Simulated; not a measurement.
# How long does HSE06 take for Si12N15?

The system is a supercell of composition Si12N15. A run at the HSE06 level (27 atoms, 1×1×1 shifted k mesh) needed 30 s, on one NVIDIA H100 GPU and 2 threads of an AMD EPYC 7R13 (Zen 3), building on an earlier run.

Cell: 27 atoms, edges of 7.663, 7.663 and 5.852 Å, angles of 90°, 90° and 120°, 11.02 Å³ per atom. Single points with forces, computed with an electronic-structure code. Settings: a 1×1×1 shifted k mesh; spin-polarised; total moment held. Each run used one NVIDIA H100 GPU and 2 threads of an AMD EPYC 7R13 (Zen 3).

| Method | Basis | Gap (eV) | Largest force (eV/Å) | Net moment (μB) | Wall time | Notes |
| --- | --- | --- | --- | --- | --- | --- |
| PBE | PAW (an earlier set), 550 eV | 0.88 | 0.010 | 1.00 | 22 s |  |
| r²SCAN | PAW (an earlier set), 500 eV | 1.49 | 0.391 | 1.00 | 19 s |  |
| HSE06 | PAW (an earlier set), 420 eV | 2.01 | 0.442 | 1.00 | 30 s | started from an earlier run; also populations, field gradients and analysis of states |

No ratio to PBE is drawn for r²SCAN or HSE06, since the runs differ in settings.

Times are wall-clock times, each measured once on a host shared with other jobs, which makes it rough. Other jobs may have used the GPU too. The times of the program are those of a development build of December 2026. With spin, its times can include a search for a lower state. Gaps lie between the cell's highest filled and lowest empty level on the k mesh. The 1×1×1 mesh is coarse, and a denser one would cost more. The results hold for the settings shown, and need not be converged.
